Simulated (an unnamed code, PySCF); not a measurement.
# What r²SCAN cost for C5H4O3

C5H4O3 (SMILES C=CC(=O)OC=C=O) has 12 atoms, and is taken here as neutral and with spin multiplicity 1. An NMR calculation at the PBE0/pcSseg-1 level (156 basis functions) finished in PySCF.

Neighbour distances: C–O 1.16 to 1.39 Å, C–C 1.30 to 1.47 Å, C–H 1.08 to 1.09 Å. Single points, computed with the unnamed code. Each one ran with 2 threads of an Intel Xeon 6975P-C (Granite Rapids).

| Method | Basis | Energy (hartree) | HOMO–LUMO gap (eV) | Wall time | Notes |
| --- | --- | --- | --- | --- | --- |
| r²SCAN-D4 | def2-SVP (132 functions) | −418.00590 | 3.03 | 1.4 s | no search from other starts |
| HF | STO-3G (44 functions) | −410.73614 | – | 0.20 s |  |

No ratio is drawn from the two times, since the runs differ in settings.

Neighbour distances: C–O 1.16 to 1.39 Å, C–C 1.30 to 1.47 Å, C–H 1.08 to 1.09 Å. NMR calculation with field gradients and fields on a grid, computed with PySCF 2.14.0 (with in-house routines). Settings: pcSseg-1 (156 functions); density fitting; PBE0. Result: mean C shielding 36.8 ppm, mean H shielding 24.56 ppm, HOMO–LUMO gap 4.98 eV.

The r²SCAN-D4/def2-SVP run was launched with `dft run input.yaml --threads 2 --pin off --max-ram 5220MiB --events-out events.jsonl --progress --plain --runs-dir runs`.

Each time is the wall time of a single run on a host shared with other jobs, which makes it rough. The unnamed code was a development build of December 2026, and later builds may differ in speed. Unless noted, its times include a search for a lower state from other starts. The results hold for the settings shown, and need not be converged.
